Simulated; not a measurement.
# Timings for C4H7Br: HF and r²SCAN

C4H7Br (SMILES Br.CC#CC) has 12 atoms, and is taken here as neutral and with spin multiplicity 1. A run at the r²SCAN-D4/def2-SVP level (123 basis functions) needed 3.6 s, on 2 threads of an Intel Xeon at 2.5 GHz (Skylake/Cascade Lake). Every run below took under ten seconds.

Neighbour distances: C–C 1.20 to 1.45 Å, Br–H 1.42 Å, C–H 1.09 Å. No bond of normal length joins C4H6 and HBr, which come within 2.18 Å. Single points, computed with an electronic-structure code. Each run used 2 threads of an Intel Xeon at 2.5 GHz (Skylake/Cascade Lake).

| Method | Basis | Energy (hartree) | Wall time | Notes |
| --- | --- | --- | --- | --- |
| r²SCAN-D4 | def2-SVP (123 functions) | −2730.20077 | 3.6 s | no search from other starts |
| HF | STO-3G (45 functions) | −2698.26326 | 0.67 s |  |

No cost ratio is given, since the runs differ in settings.

The r²SCAN-D4/def2-SVP run was launched with `dft run input.yaml --threads 2 --pin off --max-ram 4350MiB --events-out events.jsonl --progress --plain --runs-dir runs`.

Times are wall-clock times, each measured once on a shared host, where other jobs can slow it. The program was a development build of December 2026, and later builds may differ in speed. Unless noted, its times include a search for a lower state from other starts. Results belong to these settings; their convergence is not shown here.
